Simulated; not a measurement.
# Mg2Y3TiS8: results and run times by method

The system is a crystal of composition Mg2Y3TiS8. A run at the r²SCAN level (14 atoms, 5×5×5 k mesh) took 5.5 min, on 1 thread of an Arm Neoverse V1. Every run below took under ten minutes.

Cell: 14 atoms, space group R-3m, edges of 7.708 Å, angles of 60.9°, 23.62 Å³ per atom. Single points with forces, stress, populations and field gradients, run with an electronic-structure code. Settings: a 5×5×5 k mesh; spin-polarised. Each run used 1 thread of an Arm Neoverse V1.

| Method | Basis | Gap (eV) | Pressure (GPa) | Largest force (eV/Å) | Net moment (μB) | Wall time |
| --- | --- | --- | --- | --- | --- | --- |
| PBE | PAW, 420 eV | none | −0.1 | 0.088 | 1.00 | 2.4 min |
| r²SCAN | PAW, 500 eV | 0.46 | −0.5 | 0.082 | 1.00 | 5.5 min |

No ratio is drawn from the two times, since the runs differ in settings.

The r²SCAN run was launched with `dft run input.yaml --threads 1 --pin off --max-ram 3072MiB --backend cpu --events-out ev --progress --plain --runs-dir out`.

Each time is the wall time of a single run on a host shared with other jobs, which makes it rough. The program was a development build of December 2026, and later builds may differ in speed. With spin, its times can include a search for a lower state. Gaps are read on the k mesh, which can miss the band edges. Results belong to these settings; their convergence is not shown here.
